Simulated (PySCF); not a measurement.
# Timings for C7H9NOSi: PBE0 and B3LYP

C7H9NOSi (SMILES C=C[Si](C=C)(C=C)N=C=O) has 19 atoms, and is taken here as neutral and with spin multiplicity 1. An NMR calculation at the B3LYP/pcSseg-1 level (222 basis functions) needed 19 s in PySCF, on 2 threads of an AMD EPYC 9R45 (Zen 5).

Neighbour distances include: Si–N 1.73 Å, Si–C 1.87 Å, C–O 1.17 Å, C–N 1.20 Å. NMR calculations, run with PySCF 2.14.0 (with in-house routines). Settings: pcSseg-1 (222 functions); density fitting. Each one ran with 2 threads of an AMD EPYC 9R45 (Zen 5).
- B3LYP: 19 s; mean C shielding 39.7 ppm, mean H shielding 25.23 ppm, HOMO–LUMO gap 6.58 eV
- PBE0 (also field gradients and fields on a grid): 28 s; mean C shielding 44.5 ppm, mean H shielding 24.98 ppm, HOMO–LUMO gap 7.02 eV

No ratio is drawn from the two times, since the runs differ in settings.

Times are wall-clock times, each measured once on a host shared with other jobs, which makes it rough. Results belong to these settings; their convergence is not shown here.
